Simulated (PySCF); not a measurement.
# What WP04 and PBE0 cost for C3H11NSi2

C3H11NSi2 (SMILES N[SiH]([SiH3])C1CC1) has 17 atoms, and is taken here as neutral and with spin multiplicity 1. An NMR calculation at the PBE0/pcSseg-1 level (171 basis functions) needed 54 s in PySCF, on 1 thread of an Intel Xeon Platinum 8375C (Ice Lake).

Neighbour distances include: Si–Si 2.31 Å, Si–N 1.73 Å, Si–C 1.89 Å, C–C 1.49 to 1.50 Å. NMR calculation, computed with PySCF 2.14.0 (with in-house routines). Settings: ANO-RCC-VDZP (147 functions); density fitting. WP04 took 32 s on 1 thread of an Arm Neoverse V1. Result: mean C shielding 178.6 ppm, mean H shielding 30.65 ppm, HOMO–LUMO gap 6.65 eV.

Neighbour distances include: Si–Si 2.31 Å, Si–N 1.73 Å, Si–C 1.89 Å, C–C 1.49 to 1.50 Å. NMR calculation with field gradients and fields on a grid, computed with PySCF 2.14.0 (with in-house routines). Settings: pcSseg-1 (171 functions); density fitting. PBE0 took 54 s on 1 thread of an Intel Xeon Platinum 8375C (Ice Lake). Result: mean C shielding 185.8 ppm, mean H shielding 30.19 ppm, HOMO–LUMO gap 7.34 eV.

Each time is the wall time of a single run on a shared host, where other jobs can slow it. The results hold for the settings shown, and need not be converged.
